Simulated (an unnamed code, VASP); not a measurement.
# SbN: results and run times by method

The system is a crystal of composition SbN. A relaxation of cell and atoms at the r²SCAN level (4 atoms, 6×6×4 k mesh) needed 44 s in the unnamed code, on 2 threads of an Arm Neoverse V2.

Starting cell: 4 atoms, space group P6_3mc, edges of 3.360, 3.360 and 5.472 Å, angles of 90°, 90° and 120°, 13.37 Å³ per atom. Relaxation of cell and atoms, computed with the unnamed code. Settings: plane waves to 500 eV with PAW; a 6×6×4 k mesh; no spin polarisation. r²SCAN took 44 s on 2 threads of an Arm Neoverse V2. Result: relaxed volume 18.71 Å³/atom, gap 0.87 eV.

Another cell: 4 atoms, space group P6_3mc, edges of 3.358, 3.358 and 7.468 Å, angles of 90°, 90° and 120°, 18.23 Å³ per atom. Single point with forces, stress and fields on a grid, run with VASP 6.6.1. Settings: plane waves to 600 eV with PAW (N, Sb); a 4×4×2 k mesh; no spin polarisation; PBE. Result: gap 0.02 eV, pressure −0.1 GPa, largest force 0.038 eV/Å.

The r²SCAN run was launched with `dft run input.yaml --threads 2 --pin off --max-ram 5120MiB --backend cpu --events-out ev --progress --plain --runs-dir out`.

Times are wall-clock times, each measured once on a shared host, where other jobs can slow it. The times of the unnamed code are those of a development build of December 2026. Gaps are read on the k mesh, which can miss the band edges. The results hold for the settings shown, and need not be converged.
